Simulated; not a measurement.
# The cost of calculations on KScSe2

The system is a crystal of composition KScSe2. A run at the HSE06 level (4 atoms, 4×4×4 k mesh) took 98 s, on 2 threads of an Arm Neoverse V2. Every run below took under five minutes.

Cell: 4 atoms, space group P4/mmm, edges of 4.201, 4.201 and 5.699 Å, angles of 90°, 25.14 Å³ per atom. Single points with forces, stress and bands on a path, run with an electronic-structure code. Settings: no spin polarisation. Each one ran with 2 threads of an Arm Neoverse V2.

| Method | Basis | k mesh | Gap (eV) | Pressure (GPa) | Wall time | Notes |
| --- | --- | --- | --- | --- | --- | --- |
| PBE | PAW, 420 eV | 6×6×4 | none | 0.7 | 5.0 s | also fields on a grid |
| r²SCAN | PAW, 500 eV | 6×6×4 | 0.13 | 0.0 | 9.2 s | also fields on a grid |
| HSE06 | PAW, 420 eV | 4×4×4 | 0.63 | −0.3 | 98 s | also fields on a grid |
| PBE0 | PAW, 420 eV | 4×4×4 | 1.30 | −0.3 | 94 s |  |

No ratio to PBE is drawn for r²SCAN, HSE06 or PBE0, since the runs differ in settings.

The starting cell is the same as above. Relaxation of cell and atoms, run with an electronic-structure code. Settings: plane waves to 420 eV with PAW; a 4×4×4 k mesh; no spin polarisation. HSE06 took 2.3 min on 2 threads of an Arm Neoverse V2. Result: relaxed volume 25.05 Å³/atom, gap 0.66 eV.

Starting cell: 4 atoms, space group P4/mmm, edges of 4.219, 4.219 and 5.731 Å, angles of 90°, 25.50 Å³ per atom. Relaxations of cell and atoms, run with an electronic-structure code. Further output: fields on a grid. Settings: a 6×6×4 k mesh; no spin polarisation. Each one ran with 2 threads of an Arm Neoverse V2.

| Method | Basis | Relaxed volume (Å³/atom) | Gap (eV) | Wall time |
| --- | --- | --- | --- | --- |
| LDA | PAW, 420 eV | 23.29 | none | 12 s |
| r²SCAN | PAW, 500 eV | 25.14 | 0.13 | 23 s |

No ratio is drawn from the two times, since the runs differ in settings.

The HSE06 (single point) run was launched with `dft run input.yaml --threads 2 --pin off --max-ram 2211MiB --backend cpu --events-out ev --progress --plain --runs-dir out`.

Times are wall-clock times, each measured once on a host shared with other jobs, which makes it rough. The program was a development build of December 2026, and later builds may differ in speed. Gaps are read on the k mesh, which can miss the band edges. Results belong to these settings; their convergence is not shown here.
